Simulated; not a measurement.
# How long does PBE0 take for Sn9?

Sn9 has 9 atoms, and is taken here with a charge of +1 and with spin multiplicity 2. A run at the PBE0-D4/def2-SVP level (234 basis functions) finished in 54 s, on 4 threads of an Arm Neoverse V2. Every run below took under a minute.

Neighbour distances: Sn–Sn 2.94 to 3.44 Å. Single points, computed with an electronic-structure code. Settings: def2-SVP (234 functions); unrestricted; no search from other starts; core potential. Hardware for each run: 4 threads of an Arm Neoverse V2.

| Method | Energy (hartree) | Wall time | Notes |
| --- | --- | --- | --- |
| PBE-D4 | −1928.91699 | 23 s | started from an earlier run |
| BHLYP-D4 | −1928.24045 | 51 s | started from an earlier run |
| PBE0-D4 | −1928.95562 | 54 s |  |

No ratio to PBE-D4 is drawn for BHLYP-D4 or PBE0-D4, because of different settings or a start from an earlier run.

The PBE0-D4 run was launched with `dft run in.yaml --threads 4 --pin off --events-out ev --progress --plain --max-ram 6963MiB`.

Each time is the wall time of a single run on a host shared with other jobs, which makes it rough. The program was a development build of December 2026, and later builds may differ in speed. Results belong to these settings; their convergence is not shown here.
